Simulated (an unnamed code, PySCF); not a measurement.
# C3H8OSi at 4 levels of theory: results, times and hardware

C3H8OSi (SMILES C=C(C)[SiH2]O) has 13 atoms, and is taken here as neutral and with spin multiplicity 1. A run at the CCSD(T)/def2-SVP level (114 basis functions) took 12 s in the unnamed code, on 2 threads of an Arm Neoverse V1.

Neighbour distances include: Si–O 1.67 Å, Si–C 1.88 Å, C–C 1.34 to 1.51 Å, Si–H 1.49 to 1.50 Å. Single points, computed with the unnamed code. Hardware for each run: 2 threads of an Arm Neoverse V1.

| Method | Basis | Energy (hartree) | Correlation energy (hartree) | Wall time | Notes |
| --- | --- | --- | --- | --- | --- |
| MP2 | def2-TZVPP (278 functions) | −483.04464 | −0.86729 | 7.8 s | 9 frozen orbitals |
| CCSD(T) | def2-SVP (114 functions) | −482.62178 | −0.77760 | 12 s | 9 frozen orbitals |

No cost ratio is given, since the runs differ in settings.

Another geometry was used too. Neighbour distances include: Si–O 1.63 Å, Si–C 1.89 Å, C–C 1.33 to 1.50 Å, Si–H 1.46 to 1.47 Å. NMR calculation with field gradients, run with PySCF 2.14.0 (with in-house routines). Settings: pcSseg-1 (132 functions); density fitting; PBE0. Result: mean C shielding 83.6 ppm, mean H shielding 28.14 ppm, HOMO–LUMO gap 7.51 eV.

Neighbour distances include: Si–O 1.63 Å, Si–C 1.89 Å, C–C 1.33 to 1.50 Å, Si–H 1.46 to 1.47 Å. Single point, computed with the unnamed code. Settings: def2-SVP (114 functions); no search from other starts. r²SCAN-D4 took 2.3 s on 2 threads of an Arm Neoverse V1. Result: energy −483.48535 hartree.

The CCSD(T)/def2-SVP run was launched with `dft run input.yaml --threads 2 --pin off --max-ram 4350MiB --events-out events.jsonl --progress --plain --runs-dir runs`.

Times are wall-clock times, each measured once on a host shared with other jobs, which makes it rough. The unnamed code was a development build of December 2026, and later builds may differ in speed. Unless noted, its times include a search for a lower state from other starts. The results hold for the settings shown, and need not be converged.
